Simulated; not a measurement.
# How long does PBE0 take for CrN2H2F2?

CrN2H2F2 has 7 atoms, and is taken here with a charge of −1 and with spin multiplicity 2. A run at the PBE0-D4/def2-TZVPD level (220 basis functions) took 11 s, on 4 threads of an Arm Neoverse V1, building on an earlier run. Every run below took under a minute.

Neighbour distances: Cr–F 1.71 Å, Cr–N 1.58 Å, N–H 1.02 Å. Single points, run with an electronic-structure code. Settings: def2-TZVPD (220 functions); unrestricted; no search from other starts; started from an earlier run. Each run used 4 threads of an Arm Neoverse V1.

| Method | Energy (hartree) | Wall time |
| --- | --- | --- |
| PBE-D4 | −1354.60663 | 7.0 s |
| r²SCAN-D4 | −1354.96111 | 12 s |
| PBE0-D4 | −1354.55421 | 11 s |

No ratio to PBE-D4 is drawn for r²SCAN-D4 or PBE0-D4, because of a start from an earlier run. The highest filled level lies above zero in at least one run, where the extra charge is then held only by the finite basis.

The PBE0-D4 run was launched with `dft run in.yaml --threads 4 --pin off --events-out ev --progress --plain --max-ram 3916MiB`.

Each time is the wall time of a single run on a host shared with other jobs, which makes it rough. The program was a development build of December 2026, and later builds may differ in speed. The results hold for the settings shown, and need not be converged.
